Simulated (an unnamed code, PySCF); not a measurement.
# What PBE and CCSDT(Q) cost for Te2

Te2 has 2 atoms, and is taken here with a charge of +1 and with spin multiplicity 2. A run at the CCSDT(Q)/STO-3G level (54 basis functions) needed 20 s in the unnamed code, on 1 thread of an Arm Neoverse V1.

Neighbour distances: Te–Te 2.60 Å. Single points, computed with the unnamed code. Settings: STO-3G (54 functions); unrestricted. Hardware for each run: 1 thread of an Arm Neoverse V1.

| Method | Energy (hartree) | Correlation energy (hartree) | Wall time | Notes |
| --- | --- | --- | --- | --- |
| PBE | −13097.02147 | – | 6.9 s |  |
| SVWN5 | −13086.27973 | – | 4.8 s |  |
| r²SCAN | −13098.63941 | – | 51 s |  |
| HF | −13094.09302 | – | 9.6 s |  |
| B3LYP | −13098.25554 | – | 8.7 s |  |
| HSE06 | −13097.75311 | – | 17 s |  |
| ωB97M-V | −13098.47453 | – | 1.7 min |  |
| B2PLYP | −13097.29167 | – | 16 s | 36 frozen orbitals |
| MP2 | −13094.11720 | −0.02418 | 13 s | 36 frozen orbitals |
| CCSD(T) | −13094.14947 | −0.05645 | 14 s | 36 frozen orbitals |
| CCSDT | −13094.14928 | −0.05626 | 14 s | 36 frozen orbitals |
| CCSDT(Q) | −13094.15041 | −0.05739 | 20 s | 36 frozen orbitals |

No ratio to PBE is drawn for the higher levels, because of different settings or searches for a lower state. ⟨S²⟩ of the unrestricted determinant reaches 1.55, against 0.75 for a pure spin state. CCSDT(Q) lies 0.94 millihartree below CCSD(T). The T1 diagnostic reaches 0.072, so coupled cluster is less dependable here than usual.

The geometry is the same as above. Single points, run with PySCF 2.14.0. Settings: def2-TZVPP (100 functions); unrestricted; core potential. Hardware for each run: 1 thread of an Arm Neoverse V2.

| Method | Energy (hartree) | Notes |
| --- | --- | --- |
| revPBE | −535.87401 |  |
| r²SCAN | −535.97961 |  |
| PBE0 | −535.78825 |  |
| B2PLYP | −535.42664 | 8 frozen orbitals |

The CCSDT(Q)/STO-3G run was launched with `dft run run.yaml --threads 1 --pin off --max-ram 2610MiB --events-out events.jsonl --progress --plain --runs-dir runs`.

Each time is the wall time of a single run on a host shared with other jobs, which makes it rough. The unnamed code was a development build of December 2026, and later builds may differ in speed. Unless noted, its times include a search for a lower state from other starts. The results hold for the settings shown, and need not be converged.
